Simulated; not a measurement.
# The cost of calculations on CHS2Si

CHS2Si (SMILES [Si]=CS[S]) has 5 atoms, and is taken here as neutral and with spin multiplicity 2. A run at the r²SCAN-D4/def2-SVP level (73 basis functions) took 2.9 s, on 2 threads of an Intel Xeon Platinum 8259CL (Cascade Lake).

Neighbour distances: S–S 1.95 Å, C–S 1.76 Å, Si–C 1.79 Å, C–H 1.08 Å. Single points, computed with an electronic-structure code. Settings: unrestricted. Each one ran with 2 threads of an Intel Xeon Platinum 8259CL (Cascade Lake).

| Method | Basis | Energy (hartree) | Wall time | Notes |
| --- | --- | --- | --- | --- |
| r²SCAN-D4 | def2-SVP (73 functions) | −1124.01093 | 2.9 s | no search from other starts |
| HF | STO-3G (33 functions) | −1109.82290 | 2.4 s |  |

No cost ratio is given, since the runs differ in settings. ⟨S²⟩ of the unrestricted determinant reaches 1.39, against 0.75 for a pure spin state.

The r²SCAN-D4/def2-SVP run was launched with `dft run input.yaml --threads 2 --pin off --max-ram 4350MiB --events-out events.jsonl --progress --plain --runs-dir runs`.

Each time is the wall time of a single run on a host shared with other jobs, which makes it rough. The times of the program are those of a development build of December 2026. Unless noted, its times include a search for a lower state from other starts. The results hold for the settings shown, and need not be converged.
